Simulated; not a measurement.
# C2H4OSi: results and run times by method

C2H4OSi has 8 atoms, and is taken here as neutral and with spin multiplicity 1. A run at the CCSD(T)/def2-TZVPP level (191 basis functions) needed 88 s, on 2 threads of an Arm Neoverse N1. Every run below took under five minutes.

Neighbour distances: Si–C 1.86 to 1.91 Å, C–O 1.14 Å, Si–H 1.51 Å, C–H 1.09 Å. Single points, computed with an electronic-structure code. Settings: def2-TZVPP (191 functions). Hardware for each run: 2 threads of an Arm Neoverse N1.

| Method | Energy (hartree) | Correlation energy (hartree) | HOMO–LUMO gap (eV) | Wall time | Notes |
| --- | --- | --- | --- | --- | --- |
| PBE-D4 | −443.03844 | – | – | 3.2 s |  |
| r²SCAN-D4 | −443.25125 | – | – | 6.5 s |  |
| B3LYP-D4 | −443.39469 | – | – | 4.5 s |  |
| PBE0-D4 | −443.06268 | – | 4.31 | 4.6 s |  |
| ωB97M-V | −443.27941 | – | – | 15 s |  |
| CCSD(T) | −442.60953 | −0.73132 | – | 88 s | 8 frozen orbitals |

With matching settings and hardware, r²SCAN-D4 took about 2.0 times as long as PBE-D4, ωB97M-V about 4.7 times and CCSD(T) about 27 times.

The CCSD(T) run was launched with `dft run in.yaml --threads 2 --pin off --events-out ev --progress --plain --max-ram 4352MiB`.

Times are wall-clock times, each measured once on a shared host, where other jobs can slow it. The times of the program are those of a development build of December 2026. Unless noted, its times include a search for a lower state from other starts. The results hold for the settings shown, and need not be converged.
